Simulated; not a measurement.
CH5AlCl2Si at 2 levels of theory: results, times and hardware

CH5AlCl2Si has 10 atoms, and is taken here as neutral and with spin multiplicity 1. A run at the r²SCAN-D4/def2-SVP level (111 basis functions) finished in 2.0 s, on 2 threads of an Arm Neoverse V2. Every run below took under ten seconds.

Neighbour distances include: Si–Cl 2.16 Å, Al–Cl 2.03 to 2.29 Å, Al–Si 2.87 Å, Si–C 1.87 Å. Single points, computed with an electronic-structure code. Each one ran with 2 threads of an Arm Neoverse V2.

Method     Basis                     Energy (hartree)  Wall time  Notes
r²SCAN-D4  def2-SVP (111 functions)  −1492.94298       2.0 s      no search from other starts
HF         STO-3G (46 functions)     −1474.28114       0.18 s

No ratio is drawn from the two times, since the runs differ in settings.

The r²SCAN-D4/def2-SVP run was launched with:
    dft run input.yaml --threads 2 --pin off --max-ram 4350MiB --events-out events.jsonl --progress --plain --runs-dir runs

Times are wall-clock times, each measured once on a shared host, where other jobs can slow it. The times of the program are those of a development build of December 2026. Unless noted, its times include a search for a lower state from other starts. The results hold for the settings shown, and need not be converged.
